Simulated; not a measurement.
What HF and r²SCAN cost for NH2SeOF

NH2SeOF (SMILES O=[NH+][SeH].[F-]) has 6 atoms, and is taken here as neutral and with spin multiplicity 1. A run at the r²SCAN-D4/def2-SVP level (84 basis functions) finished in 1.7 s, on 2 threads of an Arm Neoverse V1. Every run below took under ten seconds.

Neighbour distances: N–Se 1.90 Å, N–O 1.23 Å, Se–H 1.45 Å, N–H 1.03 Å. No bond of normal length joins F and NH2SeO, which come within 1.69 Å. Single points, run with an electronic-structure code. Each run used 2 threads of an Arm Neoverse V1.

Method     Basis                    Energy (hartree)  Wall time  Notes
r²SCAN-D4  def2-SVP (84 functions)  −2631.81324       1.7 s      no search from other starts
HF         STO-3G (35 functions)    −2600.10793       0.20 s

No ratio is drawn from the two times, since the runs differ in settings.

The r²SCAN-D4/def2-SVP run was launched with:
    dft run input.yaml --threads 2 --pin off --max-ram 4350MiB --events-out events.jsonl --progress --plain --runs-dir runs

Each time is the wall time of a single run on a shared host, where other jobs can slow it. The program was a development build of December 2026, and later builds may differ in speed. Unless noted, its times include a search for a lower state from other starts. The results hold for the settings shown, and need not be converged.
